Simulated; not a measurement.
BSiHIF at 2 levels of theory: results, times and hardware

BSiHIF (SMILES FB([SiH])I) has 5 atoms, and is taken here as neutral and with spin multiplicity 1. A run at the r²SCAN-D4/def2-SVP level (77 basis functions) needed 2.6 s, on 1 thread of an Arm Neoverse V2. Every run below took under ten seconds.

Neighbour distances: B–I 2.17 Å, B–Si 1.91 Å, B–F 1.33 Å, Si–H 1.47 Å. Single points, computed with an electronic-structure code. Each one ran with 1 thread of an Arm Neoverse V2.

Method     Basis                    Energy (hartree)  Wall time  Notes
r²SCAN-D4  def2-SVP (77 functions)  −712.32100        2.6 s      no search from other starts; core potential
HF         STO-3G (47 functions)    −7259.27869       0.55 s

No ratio is drawn from the two times, since the runs differ in settings.

The r²SCAN-D4/def2-SVP run was launched with:
    dft run input.yaml --threads 1 --pin off --max-ram 2610MiB --events-out events.jsonl --progress --plain --runs-dir runs

Each time is the wall time of a single run on a host shared with other jobs, which makes it rough. The program was a development build of December 2026, and later builds may differ in speed. Unless noted, its times include a search for a lower state from other starts. Results belong to these settings; their convergence is not shown here.
